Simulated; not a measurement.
# Timings for Ga5Al3N8: PBEsol and HSE06

The system is a periodic cell of composition Ga5Al3N8. A run at the HSE06 level (64 atoms, 1×1×1 k mesh) needed 9.0 s, on one NVIDIA GB200 GPU and 8 threads of an Arm Neoverse V2. Every run below took under ten seconds.

Cell: 64 atoms, space group P1, edges of 8.905 Å, angles of 90°, 11.03 Å³ per atom. Single point with forces, populations and analysis of states, run with an electronic-structure code. Settings: plane waves to 420 eV with PAW; a 1×1×1 k mesh; no spin polarisation. HSE06 took 9.0 s on one NVIDIA GB200 GPU and 8 threads of an Arm Neoverse V2. Result: gap 3.85 eV, largest force 0.095 eV/Å.

Starting cell: 64 atoms, space group P1, edges of 8.905 Å, angles of 90°, 11.03 Å³ per atom. Its atoms' positions may differ from those above. Relaxation of the atoms and part of the cell, run with an electronic-structure code. Further output: populations. Settings: plane waves to 420 eV with PAW; a 1×1×1 shifted k mesh; no spin polarisation; symmetry off. PBEsol took 3.5 s on one NVIDIA GB200 GPU and 8 threads of an Arm Neoverse V2. Result: relaxed volume 11.03 Å³/atom, gap 3.63 eV.

The HSE06 run was launched with `dft run in.yaml --threads 8 --pin off --max-ram 118750MiB --runs-dir r --events-out ev --progress --plain --backend cuda --devices 0, --max-vram 170GiB`.

Times are wall-clock times, each measured once on a shared host, where other jobs can slow it. Other jobs may have used the GPU too. The times of the program are those of a development build of December 2026. Gaps are read on the k mesh, which can miss the band edges. The 1×1×1 mesh is coarse, and a denser one would cost more. The results hold for the settings shown, and need not be converged.
